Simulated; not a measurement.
# CaSi15C16H at 3 levels of theory: results, times and hardware

The system is a supercell of composition CaSi15C16H with a charge of −1 per cell. A run at the HSE06 level (33 atoms, 1×1×1 shifted k mesh) finished in 6.6 s, on 8 threads of an Intel Xeon Platinum 8488C (Sapphire Rapids), building on an earlier run. Every run below took under ten seconds.

Cell: 33 atoms, edges of 6.188, 6.188 and 10.129 Å, angles of 90°, 90° and 120°, 10.18 Å³ per atom. Single points with forces, run with an electronic-structure code. Settings: a 1×1×1 shifted k mesh; no spin polarisation. Hardware for each run: 8 threads of an Intel Xeon Platinum 8488C (Sapphire Rapids).

| Method | Basis | Gap (eV) | Largest force (eV/Å) | Wall time | Notes |
| --- | --- | --- | --- | --- | --- |
| PBE | PAW (an earlier set), 550 eV | 2.63 | 0.029 | 1.5 s |  |
| r²SCAN | PAW (an earlier set), 500 eV | 3.01 | 0.481 | 1.9 s |  |
| HSE06 | PAW (an earlier set), 420 eV | – | 0.268 | 6.6 s | started from an earlier run; also populations and analysis of states |

No ratio to PBE is drawn for r²SCAN or HSE06, since the runs differ in settings. At one k point in this cell, the results of HSE06 may be off.

The HSE06 run was launched with `dft run input.yaml --threads 8 --pin off --max-ram 18841MiB --backend cpu --events-out ev --progress --plain --runs-dir out`.

Each time is the wall time of a single run on a shared host, where other jobs can slow it. The program was a development build of December 2026, and later builds may differ in speed. Gaps lie between the cell's highest filled and lowest empty level on the k mesh. The 1×1×1 mesh is coarse, and a denser one would cost more. The results hold for the settings shown, and need not be converged.
